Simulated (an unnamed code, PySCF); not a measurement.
The cost of calculations on C3H8B2F2

C3H8B2F2 (SMILES CCBCB(F)F) has 15 atoms, and is taken here as neutral and with spin multiplicity 1. A run at the CCSD(T)/def2-SVP level (138 basis functions) needed 26 s in the unnamed code, on 4 threads of an Arm Neoverse V1.

Neighbour distances include: B–F 1.33 to 1.34 Å, C–C 1.53 Å, B–C 1.56 to 1.57 Å, C–H 1.11 to 1.12 Å. Single points, computed with the unnamed code. Each one ran with 4 threads of an Arm Neoverse V1.

Method   Basis                       Energy (hartree)  Correlation energy (hartree)  Wall time  Notes
MP2      def2-TZVPP (329 functions)  −368.01297        −1.21352                      7.2 s      7 frozen orbitals
CCSD(T)  def2-SVP (138 functions)    −367.41589        −1.04671                      26 s       7 frozen orbitals

No ratio is drawn from the two times, since the runs differ in settings.

Another geometry was used too. Neighbour distances include: B–F 1.32 Å, C–C 1.53 Å, B–C 1.57 to 1.58 Å, C–H 1.09 to 1.10 Å. NMR calculation with field gradients and fields on a grid, run with PySCF 2.14.0 (with in-house routines). Settings: pcSseg-1 (159 functions); density fitting; PBE0. Result: mean C shielding 165.4 ppm, mean H shielding 29.30 ppm, HOMO–LUMO gap 7.45 eV.

Neighbour distances include: B–F 1.32 Å, C–C 1.53 Å, B–C 1.57 to 1.58 Å, C–H 1.09 to 1.10 Å. Single point, computed with the unnamed code. Settings: def2-SVP (138 functions); no search from other starts. r²SCAN-D4 took 1.6 s on 4 threads of an Arm Neoverse V1. Result: energy −368.18106 hartree.

The CCSD(T)/def2-SVP run was launched with:
    dft run input.yaml --threads 4 --pin off --max-ram 7830MiB --events-out events.jsonl --progress --plain --runs-dir runs

Each time is the wall time of a single run on a shared host, where other jobs can slow it. The times of the unnamed code are those of a development build of December 2026. Unless noted, its times include a search for a lower state from other starts. Results belong to these settings; their convergence is not shown here.
